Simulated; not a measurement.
# Timings for C2H9NSi: BLYP, CCSD(T) and more

C2H9NSi (SMILES C[SiH2]CN) has 13 atoms, and is taken here as neutral and with spin multiplicity 1. A run at the CCSD(T)/def2-TZVPP level (261 basis functions) finished in 2.2 min, on 4 threads of an Arm Neoverse V1. Every run below took under five minutes.

Neighbour distances include: Si–C 1.87 to 1.88 Å, C–N 1.46 Å, Si–H 1.49 Å, N–H 1.01 Å. Single points, run with an electronic-structure code. Each run used 4 threads of an Arm Neoverse V1.

| Method | Basis | Energy (hartree) | Correlation energy (hartree) | HOMO–LUMO gap (eV) | Dipole (D) | Wall time | Notes |
| --- | --- | --- | --- | --- | --- | --- | --- |
| BLYP-D4 | def2-TZVPP (261 functions) | −425.87505 | – | 5.23 | – | 1.9 s |  |
| revPBE-D4 | def2-TZVPP (261 functions) | −425.85823 | – | 5.34 | – | 2.0 s |  |
| B97M-V | def2-TZVPP (261 functions) | −425.85398 | – | 5.94 | – | 8.5 s |  |
| r²SCAN-D4 | def2-TZVPP (261 functions) | −425.82686 | – | 6.17 | 1.71 | 4.6 s | also forces |
| BHLYP-D4 | def2-TZVPP (261 functions) | −425.86070 | – | 9.68 | – | 2.9 s |  |
| HSE06-D4 | def2-TZVPP (261 functions) | −425.63934 | – | 6.81 | – | 3.0 s |  |
| PBE0-D4 | def2-TZVPP (261 functions) | −425.65496 | – | 7.59 | – | 2.7 s |  |
| B2PLYP | def2-TZVPP (261 functions) | −425.68936 | – | – | – | 4.9 s | 8 frozen orbitals |
| MP2 | def2-QZVPP (511 functions) | −425.18716 | −0.74890 | – | – | 23 s | 8 frozen orbitals |
| RPA@PBE | def2-TZVPP (261 functions) | −425.58892 | −1.21085 | – | – | 6.0 s | 8 frozen orbitals |
| CCSD(T) | def2-TZVPP (261 functions) | −425.20402 | −0.78168 | – | – | 2.2 min | 8 frozen orbitals |

At the same numerical settings on the same kind of machine, B2PLYP/def2-TZVPP took about 2.6 times as long as BLYP-D4/def2-TZVPP, RPA@PBE/def2-TZVPP about 3.2 times and CCSD(T)/def2-TZVPP about 70 times. No ratio to BLYP-D4/def2-TZVPP is drawn for r²SCAN-D4/def2-TZVPP or MP2/def2-QZVPP, since the runs differ in settings.

The CCSD(T)/def2-TZVPP run was launched with `dft run in.yaml --threads 4 --pin off --events-out ev --progress --plain --max-ram 10444MiB`.

Each time is the wall time of a single run on a host shared with other jobs, which makes it rough. The program was a development build of December 2026, and later builds may differ in speed. Unless noted, its times include a search for a lower state from other starts. Results belong to these settings; their convergence is not shown here.
